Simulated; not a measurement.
# What PBE and CCSD(T) cost for Si2H8S

Si2H8S (SMILES S.[SiH3][SiH3]) has 11 atoms, and is taken here as neutral and with spin multiplicity 1. A run at the CCSD(T)/def2-TZVPPD level (283 basis functions) needed 2.1 min, on 4 threads of an Arm Neoverse V1. Every run below took under five minutes.

Neighbour distances: Si–Si 2.35 Å, S–H 1.34 Å, Si–H 1.49 Å. No bond of normal length joins H2S and Si2H6, which come within 2.99 Å. Single points, computed with an electronic-structure code. Each run used 4 threads of an Arm Neoverse V1.

| Method | Basis | Energy (hartree) | Correlation energy (hartree) | Wall time | Notes |
| --- | --- | --- | --- | --- | --- |
| PBE-D4 | def2-TZVPPD (283 functions) | −981.51182 | – | 2.4 s |  |
| revPBE-D4 | def2-TZVPPD (283 functions) | −981.82404 | – | 2.7 s |  |
| B97M-V | def2-TZVPPD (283 functions) | −981.74918 | – | 12 s |  |
| r²SCAN-D4 | def2-TZVPPD (283 functions) | −981.91091 | – | 4.5 s |  |
| HF | STO-3G (35 functions) | −969.00238 | – | 0.15 s |  |
| B3LYP-D4 | def2-TZVPPD (283 functions) | −982.08328 | – | 3.8 s |  |
| HSE06-D4 | def2-TZVPPD (283 functions) | −981.58801 | – | 3.9 s |  |
| ωB97M-V | def2-TZVPPD (283 functions) | −981.90041 | – | 12 s |  |
| B2PLYP | def2-TZVPPD (283 functions) | −981.61621 | – | 7.5 s | 15 frozen orbitals |
| MP2 | def2-QZVPPD (495 functions) | −980.59765 | −0.49782 | 23 s | 15 frozen orbitals |
| CCSD(T) | def2-TZVPPD (283 functions) | −980.62736 | −0.55640 | 2.1 min | 15 frozen orbitals |

On like hardware and at like settings, ωB97M-V/def2-TZVPPD took about 5.1 times as long as PBE-D4/def2-TZVPPD, B2PLYP/def2-TZVPPD about 3.2 times and CCSD(T)/def2-TZVPPD about 54 times. No ratio to PBE-D4/def2-TZVPPD is drawn for MP2/def2-QZVPPD, since the runs differ in settings.

The CCSD(T)/def2-TZVPPD run was launched with `dft run in.yaml --threads 4 --pin off --events-out ev --progress --plain --max-ram 9574MiB`.

Each time is the wall time of a single run on a shared host, where other jobs can slow it. The times of the program are those of a development build of December 2026. Unless noted, its times include a search for a lower state from other starts. The results hold for the settings shown, and need not be converged.
